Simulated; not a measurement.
How long does CCSD(T) take for CH4BNS?

CH4BNS (SMILES SC1BN1) has 8 atoms, and is taken here as neutral and with spin multiplicity 1. A run at the CCSD(T)/def2-TZVPP level (191 basis functions) took 36 s, on 2 threads of an Arm Neoverse V2. Every run below took under a minute.

Neighbour distances include: C–S 1.80 Å, C–N 1.46 Å, B–N 1.34 Å, B–C 1.55 Å. Single points, run with an electronic-structure code. Settings: def2-TZVPP (191 functions). Each run used 2 threads of an Arm Neoverse V2.

Method     Energy (hartree)  Correlation energy (hartree)  HOMO–LUMO gap (eV)  Wall time  Notes
PBE-D4     −518.00910        –                             –                   1.7 s
r²SCAN-D4  −518.23389        –                             –                   3.4 s
B3LYP-D4   −518.36619        –                             –                   2.3 s
PBE0-D4    −518.05216        –                             6.47                2.1 s
ωB97M-V    −518.25995        –                             –                   7.0 s
CCSD(T)    −517.59367        −0.71206                      –                   36 s       8 frozen orbitals

With matching settings and hardware, r²SCAN-D4 took about 2.0 times as long as PBE-D4, ωB97M-V about 4.1 times and CCSD(T) about 21 times.

The CCSD(T) run was launched with:
    dft run in.yaml --threads 2 --pin off --events-out ev --progress --plain --max-ram 4352MiB

Times are wall-clock times, each measured once on a host shared with other jobs, which makes it rough. The times of the program are those of a development build of December 2026. Unless noted, its times include a search for a lower state from other starts. The results hold for the settings shown, and need not be converged.
